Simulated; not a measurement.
How long does CCSD(T) take for CH5ClFGeN?

CH5ClFGeN has 10 atoms, and is taken here with a charge of +1 and with spin multiplicity 2. A run at the CCSD(T)/def2-TZVPP level (253 basis functions) needed 25 s, on one NVIDIA H100 GPU and 2 threads of an AMD EPYC 7R13 (Zen 3). Every run below took under a minute.

Neighbour distances include: Ge–Cl 2.15 Å, Ge–F 1.73 Å, Ge–N 1.80 Å, C–N 1.45 Å. Single points, run with an electronic-structure code. Settings: unrestricted.

Method     Basis                       Energy (hartree)  Correlation energy (hartree)  Wall time  Hardware                                            Notes
PBE-D4     def2-TZVPP (253 functions)  −2732.04171       –                             13 s       2 threads, AMD EPYC 7R13 (Zen 3)
r²SCAN-D4  def2-TZVPP (253 functions)  −2732.62379       –                             18 s       2 threads, AMD EPYC 7R13 (Zen 3)
B3LYP-D4   def2-TZVPP (253 functions)  −2732.82508       –                             15 s       2 threads, AMD EPYC 7R13 (Zen 3)
PBE0-D4    def2-TZVPP (253 functions)  −2732.13614       –                             15 s       2 threads, AMD EPYC 7R13 (Zen 3)
ωB97M-V    def2-TZVPP (253 functions)  −2732.53814       –                             32 s       2 threads, AMD EPYC 7R13 (Zen 3)
B2PLYP     def2-TZVPP (253 functions)  −2732.11788       –                             21 s       2 threads, AMD EPYC 7R13 (Zen 3)                    17 frozen orbitals
MP2        def2-QZVPP (480 functions)  −2730.83337       −1.35391                      12 s       1 × NVIDIA H100 + 2 threads, AMD EPYC 7R13 (Zen 3)  17 frozen orbitals
CCSD(T)    def2-TZVPP (253 functions)  −2730.52216       −1.10750                      25 s       1 × NVIDIA H100 + 2 threads, AMD EPYC 7R13 (Zen 3)  17 frozen orbitals

No ratio to PBE-D4/def2-TZVPP is drawn for the higher levels, because of different hardware or settings or searches for a lower state.

The CCSD(T)/def2-TZVPP run was launched with:
    dft run in.yaml --threads 2 --pin off --events-out ev --progress --plain --max-ram 22528MiB --backend cuda --devices 0, --max-vram 18GiB

Times are wall-clock times, each measured once on a shared host, where other jobs can slow it. Other jobs may have used the GPU too. The times of the program are those of a development build of December 2026. Unless noted, its times include a search for a lower state from other starts. Results belong to these settings; their convergence is not shown here.
